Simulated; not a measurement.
# The cost of calculations on Mo2Te4

The system is a sheet of composition Mo2Te4. A run at the HSE06 level (6 atoms, 6×6×1 k mesh) needed 12 min, on 4 threads of an AMD EPYC 9R45 (Zen 5).

Cell: 6 atoms, edges of 3.520, 3.520 and 45.010 Å, angles of 90°, 90° and 120°. Single points with analysis of states, run with an electronic-structure code. Each one ran with 4 threads of an AMD EPYC 9R45 (Zen 5).
- PBE (plane waves to 420 eV with PAW; 12×12×1 mesh; no spin polarisation): 9.0 s; gap 0.84 eV
- r²SCAN+SOC (plane waves to 500 eV with fully relativistic PAW; 12×12×1 mesh; noncollinear spin): 3.0 min; gap 0.97 eV
- HSE06 (plane waves to 420 eV with PAW; 6×6×1 mesh; no spin polarisation): 12 min; gap 1.32 eV

No ratio to PBE is drawn for r²SCAN+SOC or HSE06, since the runs differ in settings.

The HSE06 run was launched with `dft run input.yaml --threads 4 --pin off --max-ram 12288MiB --backend cpu --events-out ev --progress --plain --runs-dir out`.

Each time is the wall time of a single run on a shared host, where other jobs can slow it. The program was a development build of December 2026, and later builds may differ in speed. With spin, its times can include a search for a lower state. Gaps are read on the k mesh, which can miss the band edges. The results hold for the settings shown, and need not be converged.
